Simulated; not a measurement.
C4HFN2O: results and run times by method

C4HFN2O (SMILES N#Cc1conc1F) has 9 atoms, and is taken here as neutral and with spin multiplicity 1. A run at the r²SCAN-D4/def2-SVP level (117 basis functions) finished in 2.6 s, on 2 threads of an AMD EPYC 7R13 (Zen 3). Every run below took under ten seconds.

Neighbour distances include: C–F 1.31 Å, N–O 1.35 Å, C–O 1.33 Å, C–N 1.14 to 1.30 Å. Single points, computed with an electronic-structure code. Hardware for each run: 2 threads of an AMD EPYC 7R13 (Zen 3).

Method     Basis                     Energy (hartree)  Wall time  Notes
r²SCAN-D4  def2-SVP (117 functions)  −436.95149        2.6 s      no search from other starts
HF         STO-3G (41 functions)     −429.48951        0.28 s

No ratio is drawn from the two times, since the runs differ in settings.

The r²SCAN-D4/def2-SVP run was launched with:
    dft run input.yaml --threads 2 --pin off --max-ram 4350MiB --events-out events.jsonl --progress --plain --runs-dir runs

Times are wall-clock times, each measured once on a shared host, where other jobs can slow it. The times of the program are those of a development build of December 2026. Unless noted, its times include a search for a lower state from other starts. Results belong to these settings; their convergence is not shown here.
